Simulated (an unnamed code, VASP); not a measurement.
# The cost of calculations on MgPt2O3

The system is a crystal of composition MgPt2O3. A relaxation of cell and atoms at the r²SCAN+rVV10 level (6 atoms, 12×12×4 k mesh) took 79 s in the unnamed code, on 2 threads of an AMD EPYC 7R13 (Zen 3).

Starting cell: 6 atoms, space group P3m1, edges of 2.991, 2.991 and 9.500 Å, angles of 90°, 90° and 120°, 12.27 Å³ per atom. Relaxation of cell and atoms, run with the unnamed code. Further output: fields on a grid. Settings: plane waves to 500 eV with PAW; a 12×12×4 k mesh; no spin polarisation. r²SCAN+rVV10 took 79 s on 2 threads of an AMD EPYC 7R13 (Zen 3). Result: relaxed volume 12.25 Å³/atom, no gap.

The cell is the same as at the start above. Single point with forces and stress, computed with VASP 6.6.1. Settings: plane waves to 600 eV with PAW (Mg, O, Pt); a 9×9×4 k mesh; no spin polarisation; PBEsol. Result: no gap, pressure 0.1 GPa, largest force 0.200 eV/Å.

The r²SCAN+rVV10 run was launched with `dft run input.yaml --threads 2 --pin off --max-ram 20275MiB --backend cpu --events-out ev --progress --plain --runs-dir out`.

Each time is the wall time of a single run on a host shared with other jobs, which makes it rough. The times of the unnamed code are those of a development build of December 2026. The results hold for the settings shown, and need not be converged.
